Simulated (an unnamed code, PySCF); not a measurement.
# How long does CCSD(T) take for C4H3ClP2?

C4H3ClP2 (SMILES Clc1ccpcp1) has 10 atoms, and is taken here as neutral and with spin multiplicity 1. A run at the CCSD(T)/def2-SVP level (125 basis functions) needed 21 s in the unnamed code, on 2 threads of an Intel Xeon at 2.7 GHz.

Neighbour distances: C–Cl 1.75 Å, C–P 1.73 to 1.76 Å, C–C 1.40 Å, C–H 1.10 Å. Single points, run with the unnamed code. Hardware for each run: 2 threads of an Intel Xeon at 2.7 GHz.
- MP2 (def2-TZVPP, 292 functions; 19 frozen orbitals): 25 s; energy −1295.35038 hartree, correlation energy −1.11222 hartree
- CCSD(T) (def2-SVP, 125 functions; 19 frozen orbitals): 21 s; energy −1294.64620 hartree, correlation energy −0.97393 hartree

No ratio is drawn from the two times, since the runs differ in settings.

Another geometry was used too. Neighbour distances: C–Cl 1.74 Å, C–P 1.73 to 1.74 Å, C–C 1.38 Å, C–H 1.08 to 1.09 Å. TDDFT calculation with polarisability, run with PySCF 2.14.0 (with in-house routines). Settings: def2-SVPD (179 functions); density fitting; PBE0 (1 singlet and 2 triplets; Tamm–Dancoff). Result: lowest singlet excitation 4.10 eV, HOMO–LUMO gap 4.86 eV.

Neighbour distances: C–Cl 1.74 Å, C–P 1.73 to 1.74 Å, C–C 1.38 Å, C–H 1.08 to 1.09 Å. Single point, computed with the unnamed code. Settings: def2-SVP (125 functions); no search from other starts. r²SCAN-D4 took 2.9 s on 2 threads of an Intel Xeon at 2.7 GHz. Result: energy −1296.47352 hartree.

The CCSD(T)/def2-SVP run was launched with `dft run input.yaml --threads 2 --pin off --max-ram 4350MiB --events-out events.jsonl --progress --plain --runs-dir runs`.

Times are wall-clock times, each measured once on a host shared with other jobs, which makes it rough. The times of the unnamed code are those of a development build of December 2026. Unless noted, its times include a search for a lower state from other starts. Results belong to these settings; their convergence is not shown here.
